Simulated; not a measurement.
# Si2H2O2Cl at 4 levels of theory: results, times and hardware

Si2H2O2Cl has 7 atoms, and is taken here as neutral and with spin multiplicity 2. A run at the CCSD(T)/def2-SVP level (92 basis functions) needed 16 s, on 2 threads of an Arm Neoverse V2. Every run below took under a minute.

Neighbour distances: Si–Cl 2.05 Å, Si–Si 2.41 Å, Si–O 1.69 to 1.71 Å, Si–H 1.47 to 1.51 Å. Single points, computed with an electronic-structure code. Settings: unrestricted. Each run used 2 threads of an Arm Neoverse V2.
- PBE0 (def2-TZVPD, 230 functions; also forces): 16 s; energy −1190.54343 hartree, dipole 1.00 D
- MP2 (def2-TZVPP, 216 functions; 17 frozen orbitals): 7.8 s; energy −1189.39762 hartree, correlation energy −0.86022 hartree
- CCSD(T) (def2-SVP, 92 functions; 17 frozen orbitals): 16 s; energy −1188.66763 hartree, correlation energy −0.70953 hartree

No ratio to PBE0/def2-TZVPD is drawn for MP2/def2-TZVPP or CCSD(T)/def2-SVP, since the runs differ in settings.

Another geometry was used too. Neighbour distances: Si–Cl 1.97 Å, Si–Si 2.43 Å, Si–O 1.66 to 1.69 Å, Si–H 1.44 to 1.45 Å. Single point, run with an electronic-structure code. Settings: def2-SVP (92 functions); unrestricted; no search from other starts. r²SCAN-D4 took 3.6 s on 2 threads of an Arm Neoverse V2. Result: energy −1190.37264 hartree.

The CCSD(T)/def2-SVP run was launched with `dft run input.yaml --threads 2 --pin off --max-ram 4350MiB --events-out events.jsonl --progress --plain --runs-dir runs`.

Times are wall-clock times, each measured once on a shared host, where other jobs can slow it. The times of the program are those of a development build of December 2026. Unless noted, its times include a search for a lower state from other starts. The results hold for the settings shown, and need not be converged.
